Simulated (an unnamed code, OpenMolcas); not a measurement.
# The cost of calculations on C4H8

C4H8 has 12 atoms, and is taken here with a charge of −1 and with spin multiplicity 2. A run at the ωB97/pcseg-2 level (232 basis functions) needed 50 s in the unnamed code, on 2 threads of an Arm Neoverse V1.

Neighbour distances: C–C 1.50 Å, C–H 1.08 to 1.09 Å. Single point, computed with OpenMolcas 26.06. Settings: ANO-L-VDZP (96 functions); unrestricted; B97-2. Result: energy −157.11200 hartree.

The highest filled level lies above zero in at least one run, where the extra charge is then held only by the finite basis.

Another geometry was used too. Neighbour distances: C–C 1.43 to 1.47 Å, C–H 1.08 to 1.22 Å. The geometry need not be a minimum. Single point with forces, computed with the unnamed code. Settings: pcseg-2 (232 functions); restricted open-shell. ωB97 took 50 s on 2 threads of an Arm Neoverse V1. Result: energy −157.10249 hartree.

The ωB97/pcseg-2 run was launched with `dft run in.yaml --threads 2 --pin off --events-out ev --progress --plain --max-ram 4352MiB`.

Times are wall-clock times, each measured once on a shared host, where other jobs can slow it. The times of the unnamed code are those of a development build of December 2026. Unless noted, its times include a search for a lower state from other starts. Results belong to these settings; their convergence is not shown here.
